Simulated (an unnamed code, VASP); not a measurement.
How long does r²SCAN take for Sr2OsH6?

The system is a crystal of composition Sr2OsH6. A relaxation of cell and atoms at the r²SCAN+rVV10 level (9 atoms, 6×6×4 k mesh) needed 27 s in the unnamed code, on 4 threads of an Arm Neoverse V2.

Starting cell: 9 atoms, space group P4/mmm, edges of 3.596, 3.596 and 7.701 Å, angles of 90°, 11.07 Å³ per atom. Relaxation of cell and atoms, run with the unnamed code. Settings: plane waves to 500 eV with PAW; a 6×6×4 k mesh; no spin polarisation. r²SCAN+rVV10 took 27 s on 4 threads of an Arm Neoverse V2. Result: relaxed volume 11.23 Å³/atom, gap 0.05 eV.

The cell is the same as at the start above. Single point with forces and stress, run with VASP 6.6.1. Settings: plane waves to 600 eV with PAW (H, Os, Sr_sv); a 6×6×4 k mesh; no spin polarisation; PBEsol. Result: no gap, pressure 0.5 GPa, largest force 0.041 eV/Å.

The r²SCAN+rVV10 run was launched with:
    dft run input.yaml --threads 4 --pin off --max-ram 4608MiB --backend cpu --events-out ev --progress --plain --runs-dir out

Each time is the wall time of a single run on a shared host, where other jobs can slow it. The unnamed code was a development build of December 2026, and later builds may differ in speed. Gaps are read on the k mesh, which can miss the band edges. The results hold for the settings shown, and need not be converged.
